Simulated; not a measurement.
# What PBE and HSE06 cost for B3AsN2

The system is a crystal of composition B3AsN2. A run at the HSE06 level (6 atoms, 8×8×8 k mesh) took 7.1 min, on 4 threads of an AMD EPYC 7R43 (Zen 3). Every run below took under ten minutes.

Cell: 6 atoms, space group I-4m2, edges of 6.391 Å, angles of 154.3°, 154.3° and 36.7°, 8.17 Å³ per atom. Single points with forces, stress and bands on a path, computed with an electronic-structure code. Settings: no spin polarisation. Hardware for each run: 4 threads of an AMD EPYC 7R43 (Zen 3).
- PBE (plane waves to 420 eV with PAW; 12×12×12 mesh): 10 s; gap 0.89 eV, pressure 3.1 GPa, largest force 0.261 eV/Å
- r²SCAN (plane waves to 500 eV with PAW; 12×12×12 mesh): 21 s; gap 1.19 eV, pressure 0.0 GPa, largest force 0.000 eV/Å
- HSE06 (plane waves to 420 eV with PAW; 8×8×8 mesh): 7.1 min; gap 1.72 eV, pressure −3.0 GPa, largest force 0.212 eV/Å
- PBE0 (plane waves to 420 eV with PAW; 8×8×8 mesh): 4.1 min; gap 2.45 eV, pressure −2.9 GPa, largest force 0.201 eV/Å

No ratio to PBE is drawn for r²SCAN, HSE06 or PBE0, since the runs differ in settings.

Starting cell: 6 atoms, space group I-4m2, edges of 6.427 Å, angles of 154.4°, 154.4° and 36.5°, 8.26 Å³ per atom. Relaxation of cell and atoms, run with an electronic-structure code. Settings: plane waves to 500 eV with PAW; a 12×12×12 k mesh; no spin polarisation. r²SCAN took 57 s on 4 threads of an AMD EPYC 7R43 (Zen 3). Result: relaxed volume 8.17 Å³/atom, gap 1.19 eV.

The HSE06 run was launched with `dft run input.yaml --threads 4 --pin off --max-ram 6451MiB --backend cpu --events-out ev --progress --plain --runs-dir out`.

Times are wall-clock times, each measured once on a shared host, where other jobs can slow it. The times of the program are those of a development build of December 2026. Gaps are read on the k mesh, which can miss the band edges. The results hold for the settings shown, and need not be converged.
